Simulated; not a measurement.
The cost of calculations on C6H18N2O2Ti

C6H18N2O2Ti has 29 atoms, and is taken here as neutral and with spin multiplicity 1. A run at the CCSD(T)/def2-TZVPP level (626 basis functions) finished in 2.1 min, on one NVIDIA H100 GPU and 11 threads of an AMD EPYC 7R13 (Zen 3). Every run below took under five minutes.

Neighbour distances include: Ti–O 1.82 to 1.83 Å, Ti–N 1.88 to 1.89 Å, Ti–C 2.83 to 2.91 Å, C–N 1.44 to 1.45 Å. Single points, computed with an electronic-structure code. Each run used one NVIDIA H100 GPU and 11 threads of an AMD EPYC 7R13 (Zen 3).

Method      Basis                        Energy (hartree)  Correlation energy (hartree)  HOMO–LUMO gap (eV)  Dipole (D)  Wall time  Notes
BLYP-D4     def2-TZVPP (626 functions)   −1349.16106       –                             3.16                –           9.0 s
revPBE-D4   def2-TZVPP (626 functions)   −1349.09465       –                             3.19                –           12 s
B97M-V      def2-TZVPP (626 functions)   −1349.00011       –                             3.57                –           8.0 s
r²SCAN-D4   def2-TZVPP (626 functions)   −1348.97167       –                             3.49                1.01        11 s       also forces
HSE06-D4    def2-TZVPP (626 functions)   −1348.46041       –                             4.64                –           6.0 s
PBE0-D4     def2-TZVPP (626 functions)   −1348.49779       –                             5.42                –           8.0 s
r²SCAN0-D4  def2-TZVPP (626 functions)   −1348.86876       –                             5.66                –           5.5 s
B2PLYP      def2-TZVPP (626 functions)   −1348.68936       –                             –                   –           6.5 s      15 frozen orbitals
MP2         def2-QZVPP (1203 functions)  −1347.67837       −2.59363                      –                   –           11 s       15 frozen orbitals
RPA@PBE     def2-TZVPP (626 functions)   −1348.75432       −3.88548                      –                   –           11 s       15 frozen orbitals
CCSD(T)     def2-TZVPP (626 functions)   −1347.65237       −2.60579                      –                   –           2.1 min    15 frozen orbitals

No ratio to BLYP-D4/def2-TZVPP is drawn for the higher levels, because of different settings or a GPU on a shared host.

The CCSD(T)/def2-TZVPP run was launched with:
    dft run in.yaml --threads 11 --pin off --events-out ev --progress --plain --max-ram 174080MiB --backend cuda --devices 0, --max-vram 75GiB

Times are wall-clock times, each measured once on a host shared with other jobs, which makes it rough. The program was a development build of December 2026, and later builds may differ in speed. Unless noted, its times include a search for a lower state from other starts. Results belong to these settings; their convergence is not shown here.
